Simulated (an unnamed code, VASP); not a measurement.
# What PBE and HSE06 cost for MgCd7Te8

The system is a periodic cell of composition MgCd7Te8. A run at the HSE06 level (64 atoms, 1×1×1 k mesh) took 2.2 min in the unnamed code, on one NVIDIA H100 GPU and 11 threads of an AMD EPYC 7R13 (Zen 3).

Cell: 64 atoms, edges of 12.966 Å, angles of 90°, 34.06 Å³ per atom. Single points with forces, populations and analysis of states, computed with the unnamed code. Settings: a 1×1×1 k mesh; no spin polarisation. Each one ran with one NVIDIA H100 GPU and 11 threads of an AMD EPYC 7R13 (Zen 3).

| Method | Basis | Gap (eV) | Largest force (eV/Å) | Wall time |
| --- | --- | --- | --- | --- |
| PBE | PAW, 420 eV | 0.94 | 0.158 | 46 s |
| r²SCAN | PAW, 500 eV | 1.46 | 0.135 | 41 s |
| HSE06 | PAW, 420 eV | 1.83 | 0.137 | 2.2 min |

No ratio to PBE is drawn for r²SCAN or HSE06, because of different settings or a GPU on a shared host. The gap is 0.89 eV wider with HSE06 than with PBE.

The cell is the same as above. Single points with forces and stress, computed with VASP 6.6.1. Settings: plane waves to 520 eV with PAW (Cd, Mg, Te); a 1×1×1 k mesh; no spin polarisation.

| Method | Gap (eV) | Pressure (GPa) | Largest force (eV/Å) | Notes |
| --- | --- | --- | --- | --- |
| PBE | 0.93 | 2.6 | 0.188 |  |
| r²SCAN | 1.45 | 1.5 | 0.174 |  |
| HSE06 | 1.74 | 1.5 | 0.168 | PRECFOCK = Fast |

The gap is 0.81 eV wider with HSE06 than with PBE.

The HSE06 (unnamed code) run was launched with `dft run in.yaml --threads 11 --pin off --max-ram 161500MiB --runs-dir r --events-out ev --progress --plain --backend cuda --devices 0, --max-vram 75GiB`.

Times are wall-clock times, each measured once on a host shared with other jobs, which makes it rough. Other jobs may have used the GPU too. The times of the unnamed code are those of a development build of December 2026. Gaps are read on the k mesh, which can miss the band edges. Results belong to these settings; their convergence is not shown here.
